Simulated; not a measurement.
# CH2FNSeSi at 11 levels of theory: results, times and hardware

CH2FNSeSi (SMILES N#C[SiH](F)[SeH]) has 7 atoms, and is taken here as neutral and with spin multiplicity 1. A run at the CCSD(T)/def2-TZVPP level (211 basis functions) took 1.8 min, on 4 threads of an Arm Neoverse V2. Every run below took under five minutes.

Neighbour distances include: Si–Se 2.24 Å, Si–F 1.59 Å, Si–C 1.84 Å, C–N 1.15 Å. Single points, run with an electronic-structure code. Each one ran with 4 threads of an Arm Neoverse V2.

| Method | Basis | Energy (hartree) | Correlation energy (hartree) | HOMO–LUMO gap (eV) | Dipole (D) | Wall time | Notes |
| --- | --- | --- | --- | --- | --- | --- | --- |
| LDA | def2-TZVPP (211 functions) | −2879.11179 | – | 4.60 | – | 0.95 s |  |
| BLYP-D4 | def2-TZVPP (211 functions) | −2885.14779 | – | 4.68 | – | 1.5 s |  |
| B97M-V | def2-TZVPP (211 functions) | −2884.57034 | – | 5.28 | – | 7.0 s |  |
| r²SCAN-D4 | def2-TZVPP (211 functions) | −2884.99813 | – | 5.20 | 2.69 | 3.9 s | also forces |
| HSE06-D4 | def2-TZVPP (211 functions) | −2884.50524 | – | 6.02 | – | 3.0 s |  |
| PBE0-D4 | def2-TZVPP (211 functions) | −2884.51763 | – | 6.80 | – | 2.7 s |  |
| r²SCANh-D4 | def2-TZVPP (211 functions) | −2884.98118 | – | 5.97 | – | 4.5 s |  |
| PBE-QIDH | def2-TZVPP (211 functions) | −2884.08717 | – | – | – | 4.7 s | 17 frozen orbitals |
| MP2 | def2-QZVPP (390 functions) | −2883.28404 | −1.32929 | – | – | 16 s | 17 frozen orbitals |
| RPA@PBE | def2-TZVPP (211 functions) | −2883.31699 | −1.49433 | – | – | 3.9 s | 17 frozen orbitals |
| CCSD(T) | def2-TZVPP (211 functions) | −2882.91586 | −1.02609 | – | – | 1.8 min | 17 frozen orbitals |

At the same numerical settings on the same kind of machine, PBE-QIDH/def2-TZVPP took about 3.1 times as long as BLYP-D4/def2-TZVPP, RPA@PBE/def2-TZVPP about 2.6 times and CCSD(T)/def2-TZVPP about 73 times. No ratio to BLYP-D4/def2-TZVPP is drawn for r²SCAN-D4/def2-TZVPP or MP2/def2-QZVPP, since the runs differ in settings.

The CCSD(T)/def2-TZVPP run was launched with `dft run in.yaml --threads 4 --pin off --events-out ev --progress --plain --max-ram 10444MiB`.

Each time is the wall time of a single run on a host shared with other jobs, which makes it rough. The program was a development build of December 2026, and later builds may differ in speed. Unless noted, its times include a search for a lower state from other starts. Results belong to these settings; their convergence is not shown here.
